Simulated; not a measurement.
# How long does CCSD(T) take for CHBS?

CHBS (SMILES [BH-]1=C=[S+]1) has 4 atoms, and is taken here as neutral and with spin multiplicity 1. A run at the CCSD(T)/def2-TZVPP level (118 basis functions) needed 22 s, on 1 thread of an AMD EPYC (Zen 3). Every run below took under a minute.

Neighbour distances: C–S 1.71 Å, B–S 1.75 Å, B–C 1.52 Å, B–H 1.15 Å. Single points, run with an electronic-structure code. Hardware for each run: 1 thread of an AMD EPYC (Zen 3).
- r²SCAN-D4 (def2-SVP, 51 functions; no search from other starts): 2.2 s; energy −461.38271 hartree
- HF (STO-3G, 20 functions): 0.38 s; energy −455.39352 hartree

No cost ratio is given, since the runs differ in settings.

Another geometry was used too. Neighbour distances: C–S 1.77 Å, B–S 1.76 Å, B–C 1.53 Å, B–H 1.19 Å. Single point, computed with an electronic-structure code. Settings: def2-TZVPP (118 functions). CCSD(T) (7 frozen orbitals) took 22 s on 1 thread of an AMD EPYC (Zen 3). Result: energy −461.03853 hartree, correlation energy −0.45323 hartree.

The CCSD(T)/def2-TZVPP run was launched with `dft run input.yaml --threads 1 --pin off --max-ram 2610MiB --events-out events.jsonl --progress --plain --runs-dir runs`.

Each time is the wall time of a single run on a shared host, where other jobs can slow it. The program was a development build of December 2026, and later builds may differ in speed. Unless noted, its times include a search for a lower state from other starts. The results hold for the settings shown, and need not be converged.
